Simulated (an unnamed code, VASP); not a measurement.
Zn8O8F: results and run times by method

The system is a supercell of composition Zn8O8F with a charge of −1 per cell. A relaxation of the atoms at the r²SCAN-D3(BJ) level (17 atoms, 2×3×3 k mesh) took 38 s in the unnamed code, on 4 threads of an Intel Xeon 6975P-C (Granite Rapids).

Starting cell: 17 atoms, edges of 6.475, 5.607 and 5.222 Å, angles of 90°, 11.15 Å³ per atom. Relaxation of the atoms, run with the unnamed code. Settings: plane waves to 500 eV with PAW (an earlier set); a 2×3×3 k mesh; no spin polarisation. r²SCAN-D3(BJ) took 38 s on 4 threads of an Intel Xeon 6975P-C (Granite Rapids). Result: gap 1.54 eV.

Another structure of this composition: 17 atoms, edges of 6.499, 5.628 and 5.206 Å, angles of 90°, 11.20 Å³ per atom. Single point with forces and stress, computed with VASP 6.6.1. Settings: plane waves to 520 eV with PAW (F, O, Zn); a 2×2×2 k mesh; no spin polarisation; PBE. Result: largest force 2.320 eV/Å.

The forces show that the atoms are well away from equilibrium. A busy host probably lengthened the run of PBE.

The r²SCAN-D3(BJ) run was launched with:
    dft run input.yaml --threads 4 --pin off --max-ram 10240MiB --backend cpu --events-out ev --progress --plain --runs-dir out

Times are wall-clock times, each measured once on a shared host, where other jobs can slow it. The times of the unnamed code are those of a development build of December 2026. Gaps lie between the cell's highest filled and lowest empty level on the k mesh. Results belong to these settings; their convergence is not shown here.
